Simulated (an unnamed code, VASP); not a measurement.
# CaH4SO6: results and run times by method

The system is a periodic cell of composition CaH4SO6. A run at the r²SCAN level (24 atoms, 4×4×4 k mesh) took 81 s in the unnamed code, on 1 thread of an Arm Neoverse V2.

Cell: 24 atoms, space group C2/c, edges of 8.196, 8.196 and 5.764 Å, angles of 99.2°, 99.2° and 134°, 10.59 Å³ per atom. Single points with forces, stress, populations and field gradients, run with the unnamed code. Settings: a 4×4×4 k mesh; no spin polarisation. Each run used 1 thread of an Arm Neoverse V2.
- PBE (plane waves to 420 eV with PAW): 41 s; gap 5.71 eV, pressure 0.5 GPa, largest force 0.256 eV/Å
- r²SCAN (plane waves to 500 eV with PAW): 81 s; gap 6.30 eV, pressure −3.7 GPa, largest force 0.558 eV/Å

No cost ratio is given, since the runs differ in settings.

The cell is the same as above. Single point with forces, stress and field gradients, run with VASP 6.6.1. Settings: plane waves to 520 eV with PAW (Ca_sv, H, O, S); a 4×4×4 k mesh; no spin polarisation. r²SCAN result: gap 6.29 eV, pressure −4.1 GPa, largest force 0.663 eV/Å.

The forces show that the atoms are well away from equilibrium.

The r²SCAN (unnamed code) run was launched with `dft run input.yaml --threads 1 --pin off --max-ram 2560MiB --backend cpu --events-out ev --progress --plain --runs-dir out`.

Times are wall-clock times, each measured once on a shared host, where other jobs can slow it. The times of the unnamed code are those of a development build of December 2026. Gaps are read on the k mesh, which can miss the band edges. Results belong to these settings; their convergence is not shown here.
